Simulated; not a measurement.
# How long does r²SCAN take for PtGe3Si?

The system is a crystal of composition PtGe3Si. A run at the r²SCAN level (15 atoms, 6×6×4 k mesh) finished in 3.9 min, on 1 thread of an Intel Xeon at 2.5 GHz (Skylake/Cascade Lake). Every run below took under ten minutes.

Cell: 15 atoms, space group P3_121, edges of 6.410, 6.410 and 7.914 Å, angles of 90°, 90° and 120°, 18.77 Å³ per atom. Single points with forces and stress, computed with an electronic-structure code. Settings: a 6×6×4 k mesh; no spin polarisation. Each one ran with 1 thread of an Intel Xeon at 2.5 GHz (Skylake/Cascade Lake).

| Method | Basis | Gap (eV) | Pressure (GPa) | Largest force (eV/Å) | Wall time | Notes |
| --- | --- | --- | --- | --- | --- | --- |
| PBE | PAW, 420 eV | none | 0.0 | 0.005 | 7.7 min | also DOS, populations and fields on a grid |
| r²SCAN | PAW, 500 eV | none | −3.2 | 0.132 | 3.9 min |  |

No cost ratio is given, since the runs differ in settings.

The r²SCAN run was launched with `dft run input.yaml --threads 1 --pin off --max-ram 2560MiB --backend cpu --events-out ev --progress --plain --runs-dir out`.

Each time is the wall time of a single run on a host shared with other jobs, which makes it rough. The times of the program are those of a development build of December 2026. The results hold for the settings shown, and need not be converged.
